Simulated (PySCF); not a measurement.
# Timings for C9H9N3: PBE, B3LYP and more

C9H9N3 (SMILES Cc1nc2cccnc2nc1C) has 21 atoms, and is taken here as neutral and with spin multiplicity 1. An NMR calculation at the B3LYP/pcSseg-1 level (249 basis functions) needed 72 s in PySCF, on 1 thread of an Intel Xeon at 2.3 GHz. Every run below took under five minutes.

Neighbour distances: C–N 1.30 to 1.35 Å, C–C 1.37 to 1.49 Å, C–H 1.08 to 1.09 Å. NMR calculations, run with PySCF 2.14.0 (with in-house routines). Settings: pcSseg-1 (249 functions); density fitting. Each run used 1 thread of an Intel Xeon at 2.3 GHz.

| Method | Mean C shielding (ppm) | Mean H shielding (ppm) | HOMO–LUMO gap (eV) | Wall time |
| --- | --- | --- | --- | --- |
| PBE | 62.1 | 26.90 | 2.49 | 1.8 min |
| B3LYP | 59.0 | 27.08 | 4.43 | 72 s |
| PBE0 | 64.7 | 26.90 | 4.82 | 72 s |

On like hardware and at like settings, PBE0 took about 0.66 times as long as PBE. A ratio under one can come from fewer iterations or a quieter host.

Times are wall-clock times, each measured once on a shared host, where other jobs can slow it. The results hold for the settings shown, and need not be converged.
